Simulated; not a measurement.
# The cost of calculations on B5N4H16

B5N4H16 has 25 atoms, and is taken here as neutral and with spin multiplicity 2. A run at the PBE0-D4/def2-TZVP level (375 basis functions) finished in 20 s, on one NVIDIA H100 GPU and 2 threads of an AMD EPYC 7R13 (Zen 3). Every run below took under a minute.

Neighbour distances: B–N 1.57 to 1.60 Å, N–H 1.02 Å, B–H 1.23 to 1.24 Å. Single points, computed with an electronic-structure code. Settings: unrestricted; no search from other starts. Each run used one NVIDIA H100 GPU and 2 threads of an AMD EPYC 7R13 (Zen 3).

| Method | Basis | Energy (hartree) | Wall time | Notes |
| --- | --- | --- | --- | --- |
| PBE-D4 | def2-TZVP (375 functions) | −352.66623 | 11 s | started from an earlier run |
| B97M-V | cc-pVDZ (206 functions) | −353.03598 | 13 s |  |
| HF | def2-TZVP (375 functions) | −350.71541 | 16 s | started from an earlier run |
| PBE0-D4 | def2-TZVP (375 functions) | −352.70854 | 20 s |  |

No ratio to PBE-D4/def2-TZVP is drawn for B97M-V/cc-pVDZ or PBE0-D4/def2-TZVP, since the runs differ in settings. A busy host probably lengthened the run of HF/def2-TZVP.

The PBE0-D4/def2-TZVP run was launched with `dft run in.yaml --threads 2 --pin off --events-out ev --progress --plain --max-ram 32768MiB --backend cuda --devices 0, --max-vram 18GiB`.

Each time is the wall time of a single run on a host shared with other jobs, which makes it rough. Other jobs may have used the GPU too. The times of the program are those of a development build of December 2026. The results hold for the settings shown, and need not be converged.
